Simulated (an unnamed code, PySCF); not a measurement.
# The cost of calculations on C2H3O

C2H3O (SMILES C=[C-]O) has 6 atoms, and is taken here with a charge of −1 and with spin multiplicity 1.

Neighbour distances: C–O 1.39 Å, C–C 1.36 Å, O–H 0.98 Å, C–H 1.10 to 1.12 Å. Single points, run with PySCF 2.14.0 (with in-house routines). Settings: density fitting. Each one ran with 1 thread of an Arm Neoverse V1.

| Method | Basis | Energy (hartree) | HOMO–LUMO gap (eV) | Wall time |
| --- | --- | --- | --- | --- |
| LDA | ma-def2-TZVP (123 functions) | −151.97418 | 2.37 | 3.6 s |
| PBE-D3(BJ) | ma-def2-TZVP (123 functions) | −153.05469 | 2.32 | 4.2 s |
| r²SCAN-D3(BJ) | ma-def2-TZVP (123 functions) | −153.14335 | 2.91 | 7.0 s |
| HF | ma-def2-TZVP (123 functions) | −152.30117 | 7.97 | 0.48 s |
| B3LYP-D3(BJ) | ma-def2-TZVP (123 functions) | −153.24257 | 3.49 | 1.7 s |
| HSE06 | ma-def2-TZVP (123 functions) | −153.06385 | 3.12 | 4.5 s |
| PBE0-D3(BJ) | ma-def2-TZVP (123 functions) | −153.05187 | 3.80 | 1.6 s |
| PBE0-D3(BJ) | aug-cc-pVTZ (207 functions) | −153.05009 | 2.95 | 3.8 s |

At the same numerical settings on the same kind of machine, HSE06/ma-def2-TZVP took about 1.1 times as long as PBE-D3(BJ)/ma-def2-TZVP. No ratio to PBE-D3(BJ)/ma-def2-TZVP is drawn for the other higher levels, because of different settings or a very short run. The highest filled level lies above zero in at least one run, where the extra charge is then held only by the finite basis.

Another geometry was used too. Neighbour distances: C–O 1.40 Å, C–C 1.36 Å, O–H 0.99 Å, C–H 1.09 to 1.12 Å. Single point, run with the unnamed code. Settings: def2-TZVPPD (165 functions), CCSD(T) (3 frozen orbitals). Result: energy −152.93045 hartree, correlation energy −0.62866 hartree.

The CCSD(T)/def2-TZVPPD run was launched with `dft run input.yaml --threads 2 --pin off --max-ram 4350MiB --events-out events.jsonl --progress --plain --runs-dir runs`.

Times are wall-clock times, each measured once on a shared host, where other jobs can slow it. The unnamed code was a development build of December 2026. The results hold for the settings shown, and need not be converged.
